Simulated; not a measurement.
# Timings for Si4H4: HF and r²SCAN

Si4H4 (SMILES [Si]=[Si]=[SiH][SiH3]) has 8 atoms, and is taken here as neutral and with spin multiplicity 3, which need not be its ground state. A run at the r²SCAN-D4/def2-SVP level (92 basis functions) needed 11 s, on 1 thread of an Intel Xeon at 2.5 GHz (Skylake/Cascade Lake).

Neighbour distances: Si–Si 2.18 to 2.28 Å, Si–H 1.47 to 1.51 Å. Single points, run with an electronic-structure code. Settings: unrestricted. Each one ran with 1 thread of an Intel Xeon at 2.5 GHz (Skylake/Cascade Lake).
- r²SCAN-D4 (def2-SVP, 92 functions; no search from other starts): 11 s; energy −1159.76152 hartree
- HF (STO-3G, 40 functions): 8.1 s; energy −1144.53875 hartree

No ratio is drawn from the two times, since the runs differ in settings. ⟨S²⟩ of the unrestricted determinant reaches 2.55, against 2.00 for a pure spin state.

The r²SCAN-D4/def2-SVP run was launched with `dft run input.yaml --threads 1 --pin off --max-ram 2610MiB --events-out events.jsonl --progress --plain --runs-dir runs`.

Times are wall-clock times, each measured once on a shared host, where other jobs can slow it. The program was a development build of December 2026, and later builds may differ in speed. Unless noted, its times include a search for a lower state from other starts. The results hold for the settings shown, and need not be converged.
